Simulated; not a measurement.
# AlSnPH3F at 2 levels of theory: results, times and hardware

AlSnPH3F (SMILES [F][AlH2-][Sn+]=[PH]) has 7 atoms, and is taken here as neutral and with spin multiplicity 1. A run at the r²SCAN-D4/def2-SVP level (91 basis functions) took 2.8 s, on 1 thread of an Arm Neoverse V1.

Neighbour distances include: Sn–P 2.34 Å, Al–Sn 2.86 Å, Al–F 1.65 Å, P–H 1.40 Å. Single points, computed with an electronic-structure code. Hardware for each run: 1 thread of an Arm Neoverse V1.
- r²SCAN-D4 (def2-SVP, 91 functions; no search from other starts; core potential): 2.8 s; energy −899.48367 hartree, HOMO–LUMO gap 1.77 eV
- HF (STO-3G, 53 functions): 0.84 s; energy −6638.95291 hartree

No ratio is drawn from the two times, since the runs differ in settings.

The r²SCAN-D4/def2-SVP run was launched with `dft run input.yaml --threads 1 --pin off --max-ram 2610MiB --events-out events.jsonl --progress --plain --runs-dir runs`.

Times are wall-clock times, each measured once on a shared host, where other jobs can slow it. The times of the program are those of a development build of December 2026. Unless noted, its times include a search for a lower state from other starts. The results hold for the settings shown, and need not be converged.
